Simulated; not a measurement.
# Mg3SnTe4: results and run times by method

The system is a crystal of composition Mg3SnTe4. A relaxation of cell and atoms at the r²SCAN+rVV10 level (8 atoms, 6×6×6 k mesh) took 96 s, on 4 threads of an Arm Neoverse V1. Every run below took under five minutes.

Starting cell: 8 atoms, space group R-3m, edges of 14.102 Å, angles of 17.3°, 27.20 Å³ per atom. Relaxation of cell and atoms, run with an electronic-structure code. Further output: fields on a grid. Settings: plane waves to 500 eV with PAW; a 6×6×6 k mesh; no spin polarisation. r²SCAN+rVV10 took 96 s on 4 threads of an Arm Neoverse V1. Result: relaxed volume 27.58 Å³/atom, gap 0.09 eV.

Starting cell: 8 atoms, edges of 13.938, 13.955 and 13.945 Å, angles of 17.6°, 17.4° and 17.3°, 26.54 Å³ per atom. Relaxation of cell and atoms, computed with an electronic-structure code. Settings: plane waves to 420 eV with PAW; a 6×6×6 k mesh; no spin polarisation. PBEsol took 3.3 min on 4 threads of an Arm Neoverse V1. Result: relaxed volume 27.20 Å³/atom, no gap.

The r²SCAN+rVV10 run was launched with `dft run input.yaml --threads 4 --pin off --max-ram 4608MiB --backend cpu --events-out ev --progress --plain --runs-dir out`.

Times are wall-clock times, each measured once on a host shared with other jobs, which makes it rough. The program was a development build of December 2026, and later builds may differ in speed. Gaps are read on the k mesh, which can miss the band edges. Results belong to these settings; their convergence is not shown here.
